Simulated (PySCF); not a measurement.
# What BP86 and TPSSh cost for DyH3S3

DyH3S3 has 7 atoms, and is taken here as neutral and with spin multiplicity 1. A run at the TPSSh level (102 basis functions) needed 13 s in PySCF, on 2 threads of an Arm Neoverse N1, building on an earlier run. Every run below took under a minute.

Neighbour distances: Dy–S 2.58 Å, S–H 1.36 Å. Single points with forces, computed with PySCF 2.14.0. Settings: Dy lcecp-1-SVP with ECP55, S def2-SVP, H def2-SVP (102 functions); density fitting; 9 f electrons in the core, outside the multiplicity; started from an earlier run. Each one ran with 2 threads of an Arm Neoverse N1.
- BP86: 9.6 s; energy −1233.42493 hartree, HOMO–LUMO gap 3.17 eV, dipole 0.89 D
- revPBE: 9.7 s; energy −1233.05453 hartree, HOMO–LUMO gap 3.21 eV, dipole 0.89 D
- TPSSh: 13 s; energy −1233.29321 hartree, HOMO–LUMO gap 4.16 eV, dipole 0.95 D
- ωB97X: 13 s; energy −1233.23078 hartree, HOMO–LUMO gap 9.04 eV, dipole 1.02 D

No ratio to BP86 is drawn for TPSSh or ωB97X, because of a start from an earlier run.

The TPSSh run was launched with `OMP_NUM_THREADS=2 python run.py`.

Each time is the wall time of a single run on a shared host, where other jobs can slow it. The results hold for the settings shown, and need not be converged.
